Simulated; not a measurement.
The cost of calculations on CH4AlF

CH4AlF has 7 atoms, and is taken here with a charge of +1 and with spin multiplicity 2. A run at the CCSD(T)/def2-TZVPP level (160 basis functions) took 70 s, on 2 threads of an Arm Neoverse V1. Every run below took under five minutes.

Neighbour distances: Al–C 1.98 Å, C–F 1.40 Å, Al–H 1.58 to 1.59 Å, C–H 1.10 Å. Single points, computed with an electronic-structure code. Settings: unrestricted. Hardware for each run: 2 threads of an Arm Neoverse V1.

Method     Basis                       Energy (hartree)  Correlation energy (hartree)  Wall time  Notes
PBE-D4     def2-TZVPP (160 functions)  −382.15851        –                             5.5 s
r²SCAN-D4  def2-TZVPP (160 functions)  −382.34718        –                             8.5 s
B3LYP-D4   def2-TZVPP (160 functions)  −382.47228        –                             5.5 s
PBE0-D4    def2-TZVPP (160 functions)  −382.17648        –                             4.6 s
ωB97M-V    def2-TZVPP (160 functions)  −382.36063        –                             17 s
B2PLYP     def2-TZVPP (160 functions)  −382.22442        –                             10 s       7 frozen orbitals
MP2        def2-QZVPP (304 functions)  −381.75443        −0.51660                      34 s       7 frozen orbitals
CCSD(T)    def2-TZVPP (160 functions)  −381.75148        −0.52772                      70 s       7 frozen orbitals

No ratio to PBE-D4/def2-TZVPP is drawn for the higher levels, because of different settings or searches for a lower state.

The CCSD(T)/def2-TZVPP run was launched with:
    dft run in.yaml --threads 2 --pin off --events-out ev --progress --plain --max-ram 4352MiB

Each time is the wall time of a single run on a host shared with other jobs, which makes it rough. The program was a development build of December 2026, and later builds may differ in speed. Unless noted, its times include a search for a lower state from other starts. Results belong to these settings; their convergence is not shown here.
